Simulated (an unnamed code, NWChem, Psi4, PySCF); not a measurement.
The cost of calculations on GeTe

GeTe has 2 atoms, and is taken here with a charge of +1 and with spin multiplicity 2. A run at the CCSDT(Q)/STO-3G level (45 basis functions) needed 34 s in the unnamed code, on 1 thread of an Arm Neoverse V1.

Neighbour distances: Ge–Te 2.34 Å. Single points, run with the unnamed code. Settings: unrestricted. Hardware for each run: 1 thread of an Arm Neoverse V1.

Method    Basis                     Energy (hartree)  Correlation energy (hartree)  Wall time  Notes
PBE       def2-TZVP (98 functions)  −2344.41233       –                             28 s       core potential
revPBE    def2-TZVP (98 functions)  −2344.62110       –                             32 s       core potential
r²SCAN    def2-TZVP (98 functions)  −2344.81867       –                             1.7 min    core potential
HF        def2-TZVP (98 functions)  −2342.11161       –                             30 s       core potential
B3LYP     def2-TZVP (98 functions)  −2344.86463       –                             58 s       core potential
HSE06     def2-TZVP (98 functions)  −2344.47603       –                             54 s       core potential
PBE0      def2-TZVP (98 functions)  −2344.47655       –                             45 s       core potential
B2PLYP    def2-TZVP (98 functions)  −2344.18731       –                             65 s       13 frozen orbitals; core potential
MP2       def2-TZVP (98 functions)  −2342.74238       −0.63077                      52 s       13 frozen orbitals; core potential
RPA@PBE   def2-TZVP (98 functions)  −2342.93423       −0.85978                      46 s       13 frozen orbitals; core potential
CCSD(T)   def2-TZVP (98 functions)  −2342.74387       −0.63226                      94 s       13 frozen orbitals; core potential
CCSDT     STO-3G (45 functions)     −8598.73907       −0.06227                      28 s       27 frozen orbitals
CCSDT(Q)  STO-3G (45 functions)     −8598.73918       −0.06238                      34 s       27 frozen orbitals

No ratio to PBE/def2-TZVP is drawn for the higher levels, because of different settings or searches for a lower state. ⟨S²⟩ of the unrestricted determinant reaches 0.92, against 0.75 for a pure spin state. MP2/def2-TZVP gives 100 % of the correlation energy of CCSD(T)/def2-TZVP. The T1 diagnostic reaches 0.050, so coupled cluster is less dependable here than usual.

The geometry is the same as above. Single points, computed with Psi4 1.11. Settings: def2-TZVP (98 functions); unrestricted; core potential.

Method      Energy (hartree)  Correlation energy (hartree)  Hardware                                               Notes
revPBE      −2344.62110       –                             1 thread, Intel Xeon Platinum 8488C (Sapphire Rapids)
r²SCAN      −2344.81874       –                             1 thread, Intel Xeon Platinum 8488C (Sapphire Rapids)
HF          −2342.11161       –                             1 thread, Intel Xeon 6975P-C (Granite Rapids)          also forces
ωB97X-V     −2344.51159       –                             1 thread, Intel Xeon Platinum 8488C (Sapphire Rapids)
DSD-PBEP86  −2343.59442       –                             1 thread, Intel Xeon Platinum 8488C (Sapphire Rapids)  13 frozen orbitals; density fitting for correlation
MP2         −2342.74238       −0.63077                      1 thread, Intel Xeon 6975P-C (Granite Rapids)          13 frozen orbitals
MP3         −2342.71092       −0.59930                      1 thread, Intel Xeon Platinum 8488C (Sapphire Rapids)  13 frozen orbitals
CCSD        −2342.72450       −0.61289                      1 thread, Intel Xeon 6975P-C (Granite Rapids)          13 frozen orbitals

MP2 gives 103 % of the correlation energy of CCSD.

The geometry is the same as above. Single points, run with PySCF 2.14.0. Settings: def2-TZVP (98 functions); unrestricted; core potential. Each one ran with 1 thread of an Arm Neoverse V2.

Method   Energy (hartree)  Correlation energy (hartree)  Notes
PBE      −2344.41233       –
r²SCAN   −2344.81048       –
PBE0     −2344.46511       –
B2PLYP   −2344.17994       –                             13 frozen orbitals
CCSD(T)  −2342.73718       −0.65047                      13 frozen orbitals

The geometry is the same as above. Single points, run with NWChem 7.3.0. Settings: def2-TZVP (98 functions); unrestricted; core potential. Hardware for each run: 1 thread of an Intel Xeon Platinum 8488C (Sapphire Rapids).

Method  Energy (hartree)  Notes
PBE     −2344.41233
r²SCAN  −2344.81867
B3LYP   −2344.85390
B2PLYP  −2344.17994       13 frozen orbitals

The CCSDT(Q)/STO-3G run was launched with:
    dft run molecule.yaml --threads 1 --pin off --max-ram 2610MiB --events-out events.jsonl --progress --plain --runs-dir runs

Times are wall-clock times, each measured once on a shared host, where other jobs can slow it. The times of the unnamed code are those of a development build of December 2026. Unless noted, its times include a search for a lower state from other starts. The results hold for the settings shown, and need not be converged.
